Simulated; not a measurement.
# C8H4Al: results and run times by method

C8H4Al has 13 atoms, and is taken here as neutral and with spin multiplicity 2. A run at the PBE0-D4/def2-TZVPD level (375 basis functions) finished in 4.5 min, on 4 threads of an Arm Neoverse V1. Every run below took under five minutes.

Neighbour distances: Al–C 1.98 Å, C–C 1.24 Å, C–H 1.08 Å. Single points, run with an electronic-structure code. Settings: def2-TZVPD (375 functions); unrestricted; no search from other starts. Hardware for each run: 4 threads of an Arm Neoverse V1.
- PBE-D4 (started from an earlier run): 37 s; energy −548.96857 hartree
- B97M-V (started from an earlier run): 2.7 min; energy −549.45613 hartree
- PBE0-D4: 4.5 min; energy −548.98138 hartree

No ratio to PBE-D4 is drawn for B97M-V or PBE0-D4, because of different settings or a start from an earlier run.

The PBE0-D4 run was launched with `dft run in.yaml --threads 4 --pin off --events-out ev --progress --plain --max-ram 4787MiB`.

Times are wall-clock times, each measured once on a host shared with other jobs, which makes it rough. The program was a development build of December 2026, and later builds may differ in speed. The results hold for the settings shown, and need not be converged.
